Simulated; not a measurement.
# Mo32CS62: results and run times by method

The system is a supercell of composition Mo32CS62 with a charge of +1 per cell. A run at the HSE06 level (95 atoms, 1×1×1 shifted k mesh) needed 1.9 min, on one NVIDIA H100 GPU and 4 threads of an AMD EPYC 7R13 (Zen 3), building on an earlier run. Every run below took under five minutes.

Cell: 95 atoms, edges of 12.489, 12.489 and 12.083 Å, angles of 90°, 90° and 120°, 17.18 Å³ per atom. Single points with forces, computed with an electronic-structure code. Settings: spin-polarised; total moment held. Hardware for each run: one NVIDIA H100 GPU and 4 threads of an AMD EPYC 7R13 (Zen 3).
- PBE (plane waves to 420 eV with PAW (an earlier set); 2×2×2 shifted mesh; started from an earlier run; also populations, field gradients and analysis of states): 45 s; no gap, largest force 0.141 eV/Å, net moment 1.00 μB
- r²SCAN (plane waves to 500 eV with PAW (an earlier set); 1×1×1 shifted mesh): 11 s; gap 0.05 eV, largest force 0.280 eV/Å, net moment 1.00 μB
- HSE06 (plane waves to 420 eV with PAW (an earlier set); 1×1×1 shifted mesh; started from an earlier run; also populations, field gradients and analysis of states): 1.9 min; largest force 0.564 eV/Å

No ratio to PBE is drawn for r²SCAN or HSE06, since the runs differ in settings. At one k point in this cell, the results of HSE06 may be off.

Times are wall-clock times, each measured once on a shared host, where other jobs can slow it. Other jobs may have used the GPU too. The times of the program are those of a development build of December 2026. With spin, its times can include a search for a lower state. Gaps lie between the cell's highest filled and lowest empty level on the k mesh. The results hold for the settings shown, and need not be converged.
